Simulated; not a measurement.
How long does CCSD(T) take for CH3BrFSi?

CH3BrFSi (SMILES C[Si](F)Br) has 7 atoms, and is taken here as neutral and with spin multiplicity 2. A run at the CCSD(T)/def2-TZVPP level (194 basis functions) took 2.3 min, on 4 threads of an Intel Xeon Platinum 8581C (Emerald Rapids).

Neighbour distances: Si–Br 2.23 Å, Si–F 1.60 Å, Si–C 1.86 Å, C–H 1.09 Å. Single points, computed with an electronic-structure code. Settings: unrestricted. Hardware for each run: 4 threads of an Intel Xeon Platinum 8581C (Emerald Rapids).

Method     Basis                       Energy (hartree)  Correlation energy (hartree)  Dipole (D)  Wall time  Notes
LDA        def2-TZVPP (194 functions)  −2997.82277       –                             –           1.0 s
revPBE-D4  def2-TZVPP (194 functions)  −3003.23983       –                             –           1.7 s
B97M-V     def2-TZVPP (194 functions)  −3002.97992       –                             –           5.5 s
r²SCAN-D4  def2-TZVPP (194 functions)  −3003.45278       –                             2.11        3.8 s      also forces
BHLYP-D4   def2-TZVPP (194 functions)  −3003.49312       –                             –           2.8 s
HSE06-D4   def2-TZVPP (194 functions)  −3002.98678       –                             –           3.0 s
PBE0-D4    def2-TZVPP (194 functions)  −3002.99554       –                             –           2.9 s
PBE-QIDH   def2-TZVPP (194 functions)  −3002.57929       –                             –           4.1 s      16 frozen orbitals
MP2        def2-QZVPP (363 functions)  −3001.79152       −1.15817                      –           14 s       16 frozen orbitals
RPA@PBE    def2-TZVPP (194 functions)  −3001.76707       −1.25497                      –           3.3 s      16 frozen orbitals
CCSD(T)    def2-TZVPP (194 functions)  −3001.41666       −0.84872                      –           2.3 min    16 frozen orbitals

No ratio to LDA/def2-TZVPP is drawn for the higher levels, because of different settings or searches for a lower state.

The CCSD(T)/def2-TZVPP run was launched with:
    dft run in.yaml --threads 4 --pin off --events-out ev --progress --plain --max-ram 10444MiB

Times are wall-clock times, each measured once on a host shared with other jobs, which makes it rough. The program was a development build of December 2026, and later builds may differ in speed. Unless noted, its times include a search for a lower state from other starts. Results belong to these settings; their convergence is not shown here.
